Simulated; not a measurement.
# C3H7Ga: results and run times by method

C3H7Ga (SMILES C[CH]1[CH2][GaH]1) has 11 atoms, and is taken here as neutral and with spin multiplicity 1. A run at the CCSD(T)/def2-TZVPP level (239 basis functions) took 2.0 min, on 4 threads of an Arm Neoverse V2. Every run below took under five minutes.

Neighbour distances: Ga–C 1.95 Å, C–C 1.51 to 1.56 Å, Ga–H 1.54 Å, C–H 1.09 to 1.10 Å. Single points, run with an electronic-structure code. Hardware for each run: 4 threads of an Arm Neoverse V2.

| Method | Basis | Energy (hartree) | Correlation energy (hartree) | HOMO–LUMO gap (eV) | Dipole (D) | Wall time | Notes |
| --- | --- | --- | --- | --- | --- | --- | --- |
| PBE-D4 | def2-TZVPP (239 functions) | −2042.89711 | – | 2.24 | 0.44 | 2.3 s | also forces |
| r²SCAN-D4 | def2-TZVPP (239 functions) | −2043.26529 | – | 2.70 | 0.47 | 4.5 s | also forces |
| PBE0-D4 | def2-TZVPP (239 functions) | −2042.95504 | – | 4.05 | – | 2.6 s |  |
| ωB97M-V | def2-TZVPP (239 functions) | −2043.17305 | – | 7.83 | 0.71 | 11 s | also forces |
| ωB97X-V | def2-TZVPP (239 functions) | −2043.13796 | – | 8.18 | – | 7.0 s |  |
| B2PLYP | def2-TZVPP (239 functions) | −2042.86721 | – | – | – | 5.0 s | 12 frozen orbitals |
| MP2 | def2-QZVPP (470 functions) | −2041.95974 | −1.03447 | – | – | 21 s | 12 frozen orbitals |
| CCSD(T) | def2-TZVPP (239 functions) | −2041.69665 | −0.81688 | – | – | 2.0 min | 12 frozen orbitals |

On like hardware and at like settings, r²SCAN-D4/def2-TZVPP took about 2.0 times as long as PBE-D4/def2-TZVPP, and ωB97M-V/def2-TZVPP about 4.9 times. No ratio to PBE-D4/def2-TZVPP is drawn for the other higher levels, since the runs differ in settings.

The CCSD(T)/def2-TZVPP run was launched with `dft run in.yaml --threads 4 --pin off --events-out ev --progress --plain --max-ram 10444MiB`.

Each time is the wall time of a single run on a shared host, where other jobs can slow it. The program was a development build of December 2026, and later builds may differ in speed. Unless noted, its times include a search for a lower state from other starts. The results hold for the settings shown, and need not be converged.
